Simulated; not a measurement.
# What LDA and B97 cost for CH5AlOSi

CH5AlOSi has 9 atoms, and is taken here with a charge of +1 and with spin multiplicity 2. A run at the B97/aug-cc-pVTZ level (307 basis functions) took 24 s, on 2 threads of an Arm Neoverse V2. Every run below took under a minute.

Neighbour distances include: Al–Si 2.50 Å, Si–O 1.67 Å, Al–O 1.73 Å, Si–C 1.88 Å. Single point with forces, run with an electronic-structure code. Settings: aug-cc-pVTZ (307 functions); unrestricted; no search from other starts. B97 took 24 s on 2 threads of an Arm Neoverse V2. Result: energy −647.93760 hartree.

Another geometry was used too. Neighbour distances include: Al–Si 2.49 Å, Si–O 1.64 Å, Al–O 1.63 Å, Si–C 1.97 Å. The geometry need not be a minimum. Single point with forces, computed with an electronic-structure code. Settings: def2-mTZVPP (117 functions); unrestricted. LDA took 3.5 s on 2 threads of an Arm Neoverse V2. Result: energy −644.87413 hartree.

The B97/aug-cc-pVTZ run was launched with `dft run in.yaml --threads 2 --pin off --events-out ev --progress --plain --max-ram 4352MiB`.

Each time is the wall time of a single run on a host shared with other jobs, which makes it rough. The program was a development build of December 2026, and later builds may differ in speed. Unless noted, its times include a search for a lower state from other starts. Results belong to these settings; their convergence is not shown here.
